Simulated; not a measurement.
How long does PBE0 take for Pt3Au4?

Pt3Au4 has 7 atoms, and is taken here with a charge of +1 and with spin multiplicity 2. A run at the PBE0-D4/def2-TZVP level (280 basis functions) took 58 s, on 4 threads of an Arm Neoverse V2, building on an earlier run. Every run below took under five minutes.

Neighbour distances: Au–Au 2.70 Å, Pt–Au 2.60 to 2.75 Å, Pt–Pt 2.52 to 2.61 Å. Single points, computed with an electronic-structure code. Settings: def2-TZVP (280 functions); unrestricted; no search from other starts; core potential; started from an earlier run. Each one ran with 4 threads of an Arm Neoverse V2.

Method     Energy (hartree)  Wall time  Notes
PBE-D4     −901.24859        56 s       also forces
r²SCAN-D4  −901.30954        2.1 min
HF         −894.29005        89 s
PBE0-D4    −900.85040        58 s

No ratio to PBE-D4 is drawn for r²SCAN-D4 or PBE0-D4, since the runs differ in settings. ⟨S²⟩ of the unrestricted determinant reaches 1.88, against 0.75 for a pure spin state.

The PBE0-D4 run was launched with:
    dft run in.yaml --threads 4 --pin off --events-out ev --progress --plain --max-ram 4787MiB

Each time is the wall time of a single run on a shared host, where other jobs can slow it. The program was a development build of December 2026, and later builds may differ in speed. The results hold for the settings shown, and need not be converged.
